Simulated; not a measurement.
# CH6NSi: results and run times by method

CH6NSi (SMILES C[SiH2][NH]) has 9 atoms, and is taken here as neutral and with spin multiplicity 2. A run at the r²SCAN-D4/def2-SVP level (76 basis functions) finished in 2.1 s, on 1 thread of an Intel Xeon 6975P-C (Granite Rapids). Every run below took under ten seconds.

Neighbour distances include: Si–N 1.66 Å, Si–C 1.95 Å, Si–H 1.47 Å, N–H 1.01 Å. Single points, run with an electronic-structure code. Settings: unrestricted. Each one ran with 1 thread of an Intel Xeon 6975P-C (Granite Rapids).

| Method | Basis | Energy (hartree) | Wall time | Notes |
| --- | --- | --- | --- | --- |
| r²SCAN-D4 | def2-SVP (76 functions) | −385.65199 | 2.1 s | no search from other starts |
| HF | STO-3G (25 functions) | −380.20213 | 0.18 s |  |

No ratio is drawn from the two times, since the runs differ in settings.

Neighbour distances at the start include: Si–N 1.73 Å, Si–C 1.78 Å, Si–H 1.46 to 1.49 Å, N–H 1.05 Å. Geometry optimisation, run with an electronic-structure code. Settings: STO-3G (25 functions); unrestricted. B3LYP took 8.1 s on 1 thread of an Intel Xeon Platinum 8488C (Sapphire Rapids). Result: energy −381.36505 hartree, dipole 1.47 D.

The r²SCAN-D4/def2-SVP run was launched with `dft run input.yaml --threads 1 --pin off --max-ram 2610MiB --events-out events.jsonl --progress --plain --runs-dir runs`.

Times are wall-clock times, each measured once on a shared host, where other jobs can slow it. The program was a development build of December 2026, and later builds may differ in speed. Unless noted, its times include a search for a lower state from other starts. The results hold for the settings shown, and need not be converged.
